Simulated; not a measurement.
# C2H7NOSi: results and run times by method

C2H7NOSi (SMILES C1CO[SiH2]N1) has 12 atoms, and is taken here as neutral and with spin multiplicity 1. A run at the CCSD(T)/def2-TZVPP level (264 basis functions) took 2.1 min, on 4 threads of an AMD EPYC 7B13 (Zen 3).

Neighbour distances include: Si–O 1.65 Å, Si–N 1.72 Å, C–O 1.42 Å, C–N 1.46 Å. Single points, run with an electronic-structure code. Each run used 4 threads of an AMD EPYC 7B13 (Zen 3).

| Method | Basis | Energy (hartree) | Correlation energy (hartree) | HOMO–LUMO gap (eV) | Dipole (D) | Wall time | Notes |
| --- | --- | --- | --- | --- | --- | --- | --- |
| LDA | def2-TZVPP (264 functions) | −497.14247 | – | 4.97 | – | 1.3 s |  |
| BLYP-D4 | def2-TZVPP (264 functions) | −499.97373 | – | 5.11 | – | 1.9 s |  |
| B97M-V | def2-TZVPP (264 functions) | −499.93066 | – | 5.72 | – | 7.0 s |  |
| r²SCAN-D4 | def2-TZVPP (264 functions) | −499.89470 | – | 5.83 | 2.08 | 3.8 s | also forces |
| HF | def2-mTZVP (124 functions) | −498.16904 | – | – | 2.21 | 0.50 s | density fitting; also forces |
| HSE06-D4 | def2-TZVPP (264 functions) | −499.66257 | – | 6.59 | – | 2.8 s |  |
| LC-ωPBE | def2-TZVPP (264 functions) | −499.82130 | – | 12.31 | – | 2.3 s |  |
| PBE0-D4 | def2-TZVPP (264 functions) | −499.68078 | – | 7.36 | – | 2.5 s |  |
| B2PLYP | def2-TZVPP (264 functions) | −499.74995 | – | – | – | 5.0 s | 9 frozen orbitals |
| MP2 | def2-QZVPP (508 functions) | −499.19201 | −0.96488 | – | – | 21 s | 9 frozen orbitals |
| RPA@PBE | def2-TZVPP (264 functions) | −499.62041 | −1.47250 | – | – | 4.7 s | 9 frozen orbitals |
| CCSD(T) | def2-TZVPP (264 functions) | −499.18333 | −0.97581 | – | – | 2.1 min | 9 frozen orbitals |

With matching settings and hardware, B2PLYP/def2-TZVPP took about 3.9 times as long as LDA/def2-TZVPP, RPA@PBE/def2-TZVPP about 3.7 times and CCSD(T)/def2-TZVPP about 99 times. No ratio to LDA/def2-TZVPP is drawn for r²SCAN-D4/def2-TZVPP or MP2/def2-QZVPP, since the runs differ in settings.

The CCSD(T)/def2-TZVPP run was launched with `dft run in.yaml --threads 4 --pin off --events-out ev --progress --plain --max-ram 10444MiB`.

Each time is the wall time of a single run on a host shared with other jobs, which makes it rough. The times of the program are those of a development build of December 2026. Unless noted, its times include a search for a lower state from other starts. Results belong to these settings; their convergence is not shown here.
